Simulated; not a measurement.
# What PBE and PBE0 cost for WH4O2ClF3

WH4O2ClF3 has 11 atoms, and is taken here as neutral and with spin multiplicity 1. A geometry optimisation at the PBE0/def2-SVP level (140 basis functions) needed 64 s, on 4 threads of an Arm Neoverse V2. Every run below took under five minutes.

Neighbour distances at the start include: W–Cl 2.33 Å, W–F 1.85 to 1.87 Å, W–O 1.86 Å, W–H 1.71 Å. No bond of normal length joins WH2OClF3 and H2O, which come within 1.87 Å. Geometry optimisation, run with an electronic-structure code. Settings: def2-SVP (140 functions); core potential. PBE0 took 64 s on 4 threads of an Arm Neoverse V2. Result: energy −978.76762 hartree, dipole 4.26 D.

Neighbour distances at the start include: W–Cl 2.38 Å, W–F 1.88 to 1.89 Å, W–O 1.89 Å, W–H 1.70 Å. No bond of normal length joins WH2OClF3 and H2O, which come within 2.57 Å. Geometry optimisation, run with an electronic-structure code. Settings: def2-SVP (140 functions); core potential. PBE-D4 took 17 s on 4 threads of an Arm Neoverse V2. Result: energy −978.82434 hartree, dipole 3.16 D.

The PBE0 run was launched with `dft run input.yaml --threads 4 --pin off --max-ram 5120MiB --backend cpu --events-out ev --progress --plain --runs-dir out`.

Each time is the wall time of a single run on a host shared with other jobs, which makes it rough. The program was a development build of December 2026, and later builds may differ in speed. Unless noted, its times include a search for a lower state from other starts. Results belong to these settings; their convergence is not shown here.
